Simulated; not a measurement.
# What PBE and PBE0 cost for C2H6O2S2W

C2H6O2S2W has 13 atoms, and is taken here as neutral and with spin multiplicity 3, which need not be its ground state. A run at the PBE0-D4/def2-TZVP level (274 basis functions) needed 6.0 s, on one NVIDIA H100 GPU and 2 threads of an AMD EPYC 7R13 (Zen 3). Every run below took under ten seconds.

Neighbour distances: W–S 2.34 Å, W–O 1.72 Å, C–S 1.84 Å, C–H 1.10 Å. Single points, computed with an electronic-structure code. Settings: def2-TZVP (274 functions); unrestricted; no search from other starts; core potential. Hardware for each run: one NVIDIA H100 GPU and 2 threads of an AMD EPYC 7R13 (Zen 3).

| Method | Energy (hartree) | Wall time | Notes |
| --- | --- | --- | --- |
| PBE-D4 | −1093.42026 | 7.0 s | started from an earlier run |
| r²SCAN-D4 | −1093.82608 | 6.0 s | started from an earlier run |
| PBE0-D4 | −1093.40758 | 6.0 s |  |

No ratio to PBE-D4 is drawn for r²SCAN-D4 or PBE0-D4, because of different settings or a start from an earlier run.

The PBE0-D4 run was launched with `dft run in.yaml --threads 2 --pin off --events-out ev --progress --plain --max-ram 32768MiB --backend cuda --devices 0, --max-vram 18GiB`.

Each time is the wall time of a single run on a shared host, where other jobs can slow it. Other jobs may have used the GPU too. The times of the program are those of a development build of December 2026. Results belong to these settings; their convergence is not shown here.
